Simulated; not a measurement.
# What HF and r²SCAN cost for CH4BrGaSi

CH4BrGaSi (SMILES C=[Si+][GaH2-][Br]) has 8 atoms, and is taken here as neutral and with spin multiplicity 1. A run at the r²SCAN-D4/def2-SVP level (116 basis functions) took 3.3 s, on 2 threads of an AMD EPYC 7R43 (Zen 3). Every run below took under ten seconds.

Neighbour distances include: Ga–Br 2.29 Å, Ga–Si 2.58 Å, Si–C 1.76 Å, Ga–H 1.56 Å. Single points, computed with an electronic-structure code. Each one ran with 2 threads of an AMD EPYC 7R43 (Zen 3).
- r²SCAN-D4 (def2-SVP, 116 functions; no search from other starts): 3.3 s; energy −4828.22478 hartree, HOMO–LUMO gap 2.09 eV
- HF (STO-3G, 54 functions): 0.73 s; energy −4770.80833 hartree

No cost ratio is given, since the runs differ in settings.

The r²SCAN-D4/def2-SVP run was launched with `dft run input.yaml --threads 2 --pin off --max-ram 4350MiB --events-out events.jsonl --progress --plain --runs-dir runs`.

Times are wall-clock times, each measured once on a shared host, where other jobs can slow it. The times of the program are those of a development build of December 2026. Unless noted, its times include a search for a lower state from other starts. Results belong to these settings; their convergence is not shown here.
